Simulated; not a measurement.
# What r²SCAN and CCSD(T) cost for C5H5NO2

C5H5NO2 (SMILES O=C(O)C1C=CN=C1) has 13 atoms, and is taken here as neutral and with spin multiplicity 1. A run at the CCSD(T)/def2-SVP level (137 basis functions) took 54 s, on 2 threads of an Arm Neoverse V1. Every run below took under a minute.

Neighbour distances include: C–O 1.20 to 1.35 Å, C–N 1.28 to 1.42 Å, C–C 1.35 to 1.52 Å, O–H 0.97 Å. Single points, computed with an electronic-structure code. Each one ran with 2 threads of an Arm Neoverse V1.

| Method | Basis | Energy (hartree) | Correlation energy (hartree) | Wall time | Notes |
| --- | --- | --- | --- | --- | --- |
| MP2 | def2-TZVPP (318 functions) | −398.00227 | −1.44251 | 16 s | 8 frozen orbitals |
| CCSD(T) | def2-SVP (137 functions) | −397.35457 | −1.25500 | 54 s | 8 frozen orbitals |

No cost ratio is given, since the runs differ in settings.

Another geometry was used too. Neighbour distances include: C–O 1.20 to 1.33 Å, C–N 1.27 to 1.40 Å, C–C 1.34 to 1.52 Å, O–H 0.97 Å. Single point, run with an electronic-structure code. Settings: def2-SVP (137 functions); no search from other starts. r²SCAN-D4 took 2.8 s on 2 threads of an Arm Neoverse V1. Result: energy −398.20279 hartree, HOMO–LUMO gap 4.14 eV.

The CCSD(T)/def2-SVP run was launched with `dft run input.yaml --threads 2 --pin off --max-ram 5220MiB --events-out events.jsonl --progress --plain --runs-dir runs`.

Times are wall-clock times, each measured once on a shared host, where other jobs can slow it. The program was a development build of December 2026, and later builds may differ in speed. Unless noted, its times include a search for a lower state from other starts. Results belong to these settings; their convergence is not shown here.
